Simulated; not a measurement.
# What r²SCAN and CCSD(T) cost for C4H8BNSi

C4H8BNSi (SMILES BC1=C(N)[SiH2]C=C1) has 15 atoms, and is taken here as neutral and with spin multiplicity 1. A run at the CCSD(T)/def2-SVP level (142 basis functions) finished in 15 s, on 2 threads of an Intel Xeon 6975P-C (Granite Rapids). Every run below took under a minute.

Neighbour distances include: Si–C 1.85 to 1.92 Å, C–N 1.34 Å, C–C 1.36 to 1.48 Å, B–C 1.51 Å. Single points, run with an electronic-structure code. Hardware for each run: 2 threads of an Intel Xeon 6975P-C (Granite Rapids).
- MP2 (def2-TZVPP, 340 functions; 11 frozen orbitals): 11 s; energy −525.31142 hartree, correlation energy −1.05753 hartree
- CCSD(T) (def2-SVP, 142 functions; 11 frozen orbitals): 15 s; energy −524.85762 hartree, correlation energy −0.96594 hartree

No cost ratio is given, since the runs differ in settings.

Another geometry was used too. Neighbour distances include: Si–C 1.86 to 1.91 Å, C–N 1.34 Å, C–C 1.34 to 1.46 Å, B–C 1.52 Å. Single point, computed with an electronic-structure code. Settings: def2-SVP (142 functions); no search from other starts. r²SCAN-D4 took 1.8 s on 2 threads of an Intel Xeon 6975P-C (Granite Rapids). Result: energy −525.85787 hartree, HOMO–LUMO gap 2.62 eV.

The CCSD(T)/def2-SVP run was launched with `dft run input.yaml --threads 2 --pin off --max-ram 5220MiB --events-out events.jsonl --progress --plain --runs-dir runs`.

Each time is the wall time of a single run on a shared host, where other jobs can slow it. The program was a development build of December 2026, and later builds may differ in speed. Unless noted, its times include a search for a lower state from other starts. The results hold for the settings shown, and need not be converged.
